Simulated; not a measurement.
ZnSiH3O at 3 levels of theory: results, times and hardware

ZnSiH3O (SMILES [SiH2+][O][ZnH]) has 6 atoms, and is taken here with a charge of +1 and with spin multiplicity 1. A run at the CCSD(T)/def2-TZVP level (134 basis functions) needed 91 s, on 1 thread of an Arm Neoverse N1. Every run below took under five minutes.

Neighbour distances: Zn–O 1.87 Å, Si–O 1.57 Å, Zn–H 1.51 Å, Si–H 1.49 Å. Single points, computed with an electronic-structure code. Hardware for each run: 1 thread of an Arm Neoverse N1.

Method   Basis                       Energy (hartree)  Correlation energy (hartree)  HOMO–LUMO gap (eV)  Wall time  Notes
PBE0     def2-TZVPD (161 functions)  −2145.25840       –                             5.81                14 s       also forces
CCSD(T)  def2-TZVP (134 functions)   −2144.14223       −0.96091                      –                   91 s       11 frozen orbitals

No cost ratio is given, since the runs differ in settings.

Another geometry was used too. Neighbour distances: Zn–O 1.87 Å, Si–O 1.54 Å, Zn–H 1.45 Å, Si–H 1.45 Å. Single point, computed with an electronic-structure code. Settings: def2-SVP (78 functions); no search from other starts. r²SCAN-D4 took 4.2 s on 1 thread of an Arm Neoverse N1. Result: energy −2145.17841 hartree, HOMO–LUMO gap 4.43 eV.

The CCSD(T)/def2-TZVP run was launched with:
    dft run input.yaml --threads 1 --pin off --max-ram 2610MiB --events-out events.jsonl --progress --plain --runs-dir runs

Each time is the wall time of a single run on a shared host, where other jobs can slow it. The times of the program are those of a development build of December 2026. Unless noted, its times include a search for a lower state from other starts. Results belong to these settings; their convergence is not shown here.
